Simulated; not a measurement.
# Timings for C2H4Cl2Si: r²SCAN, CCSD(T) and more

C2H4Cl2Si (SMILES CC=[Si](Cl)Cl) has 9 atoms, and is taken here as neutral and with spin multiplicity 1. A run at the CCSD(T)/def2-SVP level (102 basis functions) needed 19 s, on 2 threads of an AMD EPYC (Zen 3). Every run below took under a minute.

Neighbour distances: Si–Cl 2.04 to 2.05 Å, Si–C 1.70 Å, C–C 1.50 Å, C–H 1.10 Å. Single points, run with an electronic-structure code. Each run used 2 threads of an AMD EPYC (Zen 3).
- MP2 (def2-TZVPP, 244 functions; 17 frozen orbitals): 20 s; energy −1286.93305 hartree, correlation energy −0.83137 hartree
- CCSD(T) (def2-SVP, 102 functions; 17 frozen orbitals): 19 s; energy −1286.30353 hartree, correlation energy −0.71034 hartree

No ratio is drawn from the two times, since the runs differ in settings.

Another geometry was used too. Neighbour distances: Si–Cl 2.00 to 2.01 Å, Si–C 1.75 Å, C–C 1.51 Å, C–H 1.08 to 1.09 Å. Single point, computed with an electronic-structure code. Settings: def2-SVP (102 functions); no search from other starts. r²SCAN-D4 took 3.3 s on 2 threads of an AMD EPYC (Zen 3). Result: energy −1287.98487 hartree.

The CCSD(T)/def2-SVP run was launched with `dft run input.yaml --threads 2 --pin off --max-ram 4350MiB --events-out events.jsonl --progress --plain --runs-dir runs`.

Each time is the wall time of a single run on a shared host, where other jobs can slow it. The program was a development build of December 2026, and later builds may differ in speed. Unless noted, its times include a search for a lower state from other starts. Results belong to these settings; their convergence is not shown here.
